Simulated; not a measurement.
# Timings for C2H8BSi: HF and r²SCAN

C2H8BSi has 12 atoms, and is taken here as neutral and with spin multiplicity 2. A run at the r²SCAN-D4/def2-SVP level (100 basis functions) took 3.6 s, on 2 threads of an Arm Neoverse V2. Every run below took under ten seconds.

Neighbour distances include: Si–C 1.92 Å, B–Si 2.13 Å, C–C 1.52 Å, B–C 1.57 Å. Single points, run with an electronic-structure code. Settings: unrestricted. Hardware for each run: 2 threads of an Arm Neoverse V2.
- r²SCAN-D4 (def2-SVP, 100 functions; no search from other starts): 3.6 s; energy −395.02930 hartree
- HF (STO-3G, 32 functions): 0.14 s; energy −389.37607 hartree

No ratio is drawn from the two times, since the runs differ in settings.

The r²SCAN-D4/def2-SVP run was launched with `dft run input.yaml --threads 2 --pin off --max-ram 4350MiB --events-out events.jsonl --progress --plain --runs-dir runs`.

Times are wall-clock times, each measured once on a shared host, where other jobs can slow it. The program was a development build of December 2026, and later builds may differ in speed. Unless noted, its times include a search for a lower state from other starts. Results belong to these settings; their convergence is not shown here.
